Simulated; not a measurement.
# The cost of calculations on CH7BSn

CH7BSn has 10 atoms, and is taken here as neutral and with spin multiplicity 1. A run at the CCSD(T)/def2-TZVP level (154 basis functions) needed 78 s, on 2 threads of an AMD EPYC (Zen 3).

Neighbour distances include: B–Sn 2.35 Å, B–C 1.58 Å, Sn–H 1.77 to 1.78 Å, C–H 1.11 to 1.12 Å. Single point, computed with an electronic-structure code. Settings: def2-TZVP (154 functions); core potential. CCSD(T) (6 frozen orbitals) took 78 s on 2 threads of an AMD EPYC (Zen 3). Result: energy −280.61237 hartree, correlation energy −0.67215 hartree.

Neighbour distances at the start include: B–Sn 2.19 Å, B–C 1.52 Å, Sn–H 1.80 to 1.82 Å, C–H 1.07 to 1.15 Å. Geometry optimisation, computed with an electronic-structure code. Settings: def2-SVP (89 functions); core potential. r²SCAN-D4 took 35 s on 2 threads of an Intel Xeon Platinum 8488C (Sapphire Rapids). Result: energy −281.39590 hartree, dipole 1.01 D.

The CCSD(T)/def2-TZVP run was launched with `dft run input.yaml --threads 2 --pin off --max-ram 4350MiB --events-out events.jsonl --progress --plain --runs-dir runs`.

Times are wall-clock times, each measured once on a shared host, where other jobs can slow it. The times of the program are those of a development build of December 2026. Unless noted, its times include a search for a lower state from other starts. The results hold for the settings shown, and need not be converged.
